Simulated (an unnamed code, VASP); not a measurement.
# Cs3SbO4 at 2 levels of theory: results, times and hardware

The system is a crystal of composition Cs3SbO4. A relaxation of cell and atoms at the r²SCAN+rVV10 level (8 atoms, 4×4×4 k mesh) finished in 2.5 min in the unnamed code, on 4 threads of an Intel Xeon at 2.5 GHz (Skylake/Cascade Lake).

Starting cell: 8 atoms, space group I-43m, edges of 6.375 Å, angles of 109.5°, 24.93 Å³ per atom. Relaxation of cell and atoms, run with the unnamed code. Settings: plane waves to 500 eV with PAW; a 4×4×4 k mesh; no spin polarisation. r²SCAN+rVV10 took 2.5 min on 4 threads of an Intel Xeon at 2.5 GHz (Skylake/Cascade Lake). Result: relaxed volume 24.89 Å³/atom, gap 3.57 eV.

The cell is the same as at the start above. Single point with forces and stress, computed with VASP 6.6.1. Settings: plane waves to 600 eV with PAW (Cs_sv, O, Sb); a 4×4×4 k mesh; no spin polarisation; PBEsol with 1 MPI rank on an Intel Xeon. Result: gap 2.91 eV, pressure 0.5 GPa, largest force 0.228 eV/Å.

The r²SCAN+rVV10 run was launched with `dft run input.yaml --threads 4 --pin off --max-ram 4608MiB --backend cpu --events-out ev --progress --plain --runs-dir out`.

Each time is the wall time of a single run on a shared host, where other jobs can slow it. The unnamed code was a development build of December 2026, and later builds may differ in speed. Gaps are read on the k mesh, which can miss the band edges. The results hold for the settings shown, and need not be converged.
